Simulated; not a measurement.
# Timings for Cs2Cl2: PBE, CCSD(T) and more

Cs2Cl2 has 4 atoms, and is taken here as neutral and with spin multiplicity 3, which need not be its ground state. A run at the CCSD(T)/def2-TZVPP level (156 basis functions) finished in 46 s, on 4 threads of an Arm Neoverse V1, building on an earlier run. Every run below took under a minute.

Neighbour distances: Cs–Cl 3.38 Å. Single points, computed with an electronic-structure code. Settings: unrestricted; no search from other starts; core potential; started from an earlier run. Hardware for each run: 4 threads of an Arm Neoverse V1.

| Method | Basis | Energy (hartree) | Correlation energy (hartree) | Wall time | Notes |
| --- | --- | --- | --- | --- | --- |
| PBE-D4 | def2-TZVP (132 functions) | −960.45266 | – | 3.2 s |  |
| revPBE-D4 | def2-TZVP (132 functions) | −960.70993 | – | 3.7 s |  |
| B97M-V | def2-TZVP (132 functions) | −960.60054 | – | 15 s |  |
| r²SCAN-D4 | def2-TZVP (132 functions) | −960.76918 | – | 8.5 s |  |
| LC-ωPBE | def2-TZVP (132 functions) | −960.58328 | – | 6.5 s |  |
| PBE0-D4 | def2-TZVP (132 functions) | −960.50358 | – | 4.8 s |  |
| r²SCANh-D4 | def2-TZVP (132 functions) | −960.75026 | – | 9.0 s |  |
| B2PLYP | def2-TZVP (132 functions) | −960.37811 | – | 5.5 s | 10 frozen orbitals |
| MP2 | def2-TZVP (132 functions) | −959.39241 | −0.58536 | 2.6 s | 10 frozen orbitals |
| RPA@PBE | def2-TZVP (132 functions) | −959.74175 | −0.97118 | 4.2 s | 10 frozen orbitals |
| CCSD(T) | def2-TZVPP (156 functions) | −959.55872 | −0.75126 | 46 s | 10 frozen orbitals |

No ratio to PBE-D4/def2-TZVP is drawn for the higher levels, because of different settings or a start from an earlier run. The T1 diagnostic reaches 0.053, so coupled cluster is less dependable here than usual.

The CCSD(T)/def2-TZVPP run was launched with `dft run in.yaml --threads 4 --pin off --events-out ev --progress --plain --max-ram 3916MiB`.

Each time is the wall time of a single run on a host shared with other jobs, which makes it rough. The times of the program are those of a development build of December 2026. The results hold for the settings shown, and need not be converged.
